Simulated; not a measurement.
# SnHOClF2 at 9 levels of theory: results, times and hardware

SnHOClF2 has 6 atoms, and is taken here with a charge of −1 and with spin multiplicity 2. A run at the CCSD(T)/def2-SVP level (91 basis functions) finished in 38 s, on 1 thread of an Intel Xeon 6975P-C (Granite Rapids). Every run below took under a minute.

Neighbour distances: Sn–Cl 2.61 Å, Sn–F 1.98 to 1.99 Å, Sn–O 2.10 Å, O–H 0.97 Å. Single points, run with an electronic-structure code. Settings: def2-SVP (91 functions); unrestricted; core potential. Each one ran with 1 thread of an Intel Xeon 6975P-C (Granite Rapids).

| Method | Energy (hartree) | Correlation energy (hartree) | Wall time | Notes |
| --- | --- | --- | --- | --- |
| PBE | −949.35784 | – | 2.4 s |  |
| SVWN5 | −946.19709 | – | 1.1 s |  |
| r²SCAN | −949.74967 | – | 5.7 s |  |
| HF | −946.94316 | – | 2.2 s |  |
| B3LYP | −949.89523 | – | 3.9 s |  |
| PBE0-D4 | −949.40038 | – | 3.6 s |  |
| ωB97M-V | −949.66600 | – | 12 s |  |
| MP2 | −947.74426 | −0.80110 | 2.8 s | 12 frozen orbitals |
| CCSD(T) | −947.78152 | −0.83836 | 38 s | 12 frozen orbitals |

No ratio to PBE is drawn for the higher levels, because of different settings or searches for a lower state. MP2 gives 96 % of the correlation energy of CCSD(T).

The CCSD(T) run was launched with `dft run run.yaml --threads 1 --pin off --max-ram 3480MiB --events-out events.jsonl --progress --plain --runs-dir runs`.

Times are wall-clock times, each measured once on a host shared with other jobs, which makes it rough. The times of the program are those of a development build of December 2026. Unless noted, its times include a search for a lower state from other starts. The results hold for the settings shown, and need not be converged.
